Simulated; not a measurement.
# Timings for C3H15BSi3: PBE, PBE0 and more

C3H15BSi3 has 22 atoms, and is taken here as neutral and with spin multiplicity 3, which need not be its ground state. A run at the PBE0-D4/def2-TZVP level (325 basis functions) took 13 s, on one NVIDIA H100 GPU and 2 threads of an AMD EPYC 7R13 (Zen 3).

Neighbour distances: Si–C 1.90 Å, B–C 1.57 to 1.58 Å, Si–H 1.50 to 1.51 Å, C–H 1.11 Å. Single points, computed with an electronic-structure code. Settings: def2-TZVP (325 functions); unrestricted; no search from other starts. Hardware for each run: one NVIDIA H100 GPU and 2 threads of an AMD EPYC 7R13 (Zen 3).
- PBE-D4 (started from an earlier run): 7.5 s; energy −1015.91217 hartree
- r²SCAN-D4 (started from an earlier run): 8.5 s; energy −1016.40123 hartree
- PBE0-D4: 13 s; energy −1016.02089 hartree

No ratio to PBE-D4 is drawn for r²SCAN-D4 or PBE0-D4, because of different settings or a start from an earlier run.

The PBE0-D4 run was launched with `dft run in.yaml --threads 2 --pin off --events-out ev --progress --plain --max-ram 32768MiB --backend cuda --devices 0, --max-vram 18GiB`.

Each time is the wall time of a single run on a host shared with other jobs, which makes it rough. Other jobs may have used the GPU too. The times of the program are those of a development build of December 2026. Results belong to these settings; their convergence is not shown here.
